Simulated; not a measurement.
# The cost of calculations on CH3BCl2

CH3BCl2 has 7 atoms, and is taken here with a charge of −1 and with spin multiplicity 2. A run at the PBE0-D4/def2-TZVPD level (193 basis functions) took 5.0 s, on 4 threads of an Arm Neoverse V2, building on an earlier run.

Neighbour distances: B–Cl 1.77 Å, B–C 1.56 Å, C–H 1.11 Å. Single points, run with an electronic-structure code. Settings: def2-TZVPD (193 functions); unrestricted; no search from other starts; started from an earlier run. Each one ran with 4 threads of an Arm Neoverse V2.

| Method | Energy (hartree) | Wall time |
| --- | --- | --- |
| PBE-D4 | −984.82569 | 4.3 s |
| r²SCAN-D4 | −985.19140 | 13 s |
| PBE0-D4 | −984.90904 | 5.0 s |

No ratio to PBE-D4 is drawn for r²SCAN-D4 or PBE0-D4, because of a start from an earlier run. The highest filled level lies above zero in at least one run, where the extra charge is then held only by the finite basis.

The PBE0-D4 run was launched with `dft run in.yaml --threads 4 --pin off --events-out ev --progress --plain --max-ram 3916MiB`.

Times are wall-clock times, each measured once on a host shared with other jobs, which makes it rough. The times of the program are those of a development build of December 2026. Results belong to these settings; their convergence is not shown here.
